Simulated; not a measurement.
# EuI3 at 2 levels of theory: results, times and hardware

The system is a crystal of composition EuI3. A run at the r²SCAN level (4 atoms, 8×8×8 k mesh) finished in 47 s, on 2 threads of an Arm Neoverse V2. Every run below took under a minute.

Cell: 4 atoms, space group Fm-3m, edges of 5.894 Å, angles of 60°, 36.20 Å³ per atom. Single points with forces, stress and populations, computed with an electronic-structure code. Settings: an 8×8×8 k mesh; spin-polarised. Each one ran with 2 threads of an Arm Neoverse V2.

| Method | Basis | Gap (eV) | Pressure (GPa) | Net moment (μB) | Wall time | Notes |
| --- | --- | --- | --- | --- | --- | --- |
| PBE | PAW, 420 eV | none | 0.0 | 6.01 | 17 s |  |
| r²SCAN | PAW, 500 eV | none | 0.2 | 6.00 | 47 s | also fields on a grid |

No cost ratio is given, since the runs differ in settings.

The r²SCAN run was launched with `dft run input.yaml --threads 2 --pin off --max-ram 2662MiB --backend cpu --events-out ev --progress --plain --runs-dir out`.

Times are wall-clock times, each measured once on a shared host, where other jobs can slow it. The program was a development build of December 2026, and later builds may differ in speed. With spin, its times can include a search for a lower state. Results belong to these settings; their convergence is not shown here.
